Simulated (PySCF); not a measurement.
# C7H9N: results and run times by method

C7H9N (SMILES C=CC(C)=C(C)C#N) has 17 atoms, and is taken here as neutral and with spin multiplicity 1. An NMR calculation at the B3LYP/pcSseg-1 level (181 basis functions) took 25 s in PySCF, on 1 thread of an Arm Neoverse V2. Every run below took under a minute.

Neighbour distances: C–N 1.15 Å, C–C 1.33 to 1.51 Å, C–H 1.08 to 1.09 Å. NMR calculations with field gradients, computed with PySCF 2.14.0 (with in-house routines). Settings: pcSseg-1 (181 functions); density fitting. Hardware for each run: 1 thread of an Arm Neoverse V2.

| Method | Mean C shielding (ppm) | Mean H shielding (ppm) | HOMO–LUMO gap (eV) | Wall time | Notes |
| --- | --- | --- | --- | --- | --- |
| B3LYP | 81.5 | 28.39 | 4.79 | 25 s | also a triplet excitation |
| PBE0 | 86.7 | 28.22 | 5.16 | 23 s |  |

No cost ratio is given, since the runs differ in settings.

Each time is the wall time of a single run on a host shared with other jobs, which makes it rough. The results hold for the settings shown, and need not be converged.
